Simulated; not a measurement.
The cost of calculations on C4H5BrClF

C4H5BrClF (SMILES FC(Br)=CCCCl) has 12 atoms, and is taken here as neutral and with spin multiplicity 1. A run at the CCSD(T)/def2-SVP level (145 basis functions) needed 17 s, on 4 threads of an Intel Xeon Platinum 8375C (Ice Lake). Every run below took under a minute.

Neighbour distances include: C–Br 1.87 Å, C–Cl 1.79 Å, C–F 1.32 Å, C–C 1.33 to 1.52 Å. Single points, computed with an electronic-structure code. Each one ran with 4 threads of an Intel Xeon Platinum 8375C (Ice Lake).

Method   Basis                       Energy (hartree)  Correlation energy (hartree)  Wall time  Notes
MP2      def2-TZVPP (315 functions)  −3287.19032       −1.37175                      6.6 s      19 frozen orbitals
CCSD(T)  def2-SVP (145 functions)    −3286.22057       −1.17500                      17 s       19 frozen orbitals

No ratio is drawn from the two times, since the runs differ in settings.

Another geometry was used too. Neighbour distances include: C–Br 1.89 Å, C–Cl 1.79 Å, C–F 1.33 Å, C–C 1.32 to 1.52 Å. Single point, run with an electronic-structure code. Settings: def2-SVP (145 functions); no search from other starts. r²SCAN-D4 took 1.2 s on 4 threads of an Intel Xeon Platinum 8375C (Ice Lake). Result: energy −3288.78554 hartree.

The CCSD(T)/def2-SVP run was launched with:
    dft run input.yaml --threads 4 --pin off --max-ram 7830MiB --events-out events.jsonl --progress --plain --runs-dir runs

Times are wall-clock times, each measured once on a host shared with other jobs, which makes it rough. The program was a development build of December 2026, and later builds may differ in speed. Unless noted, its times include a search for a lower state from other starts. Results belong to these settings; their convergence is not shown here.
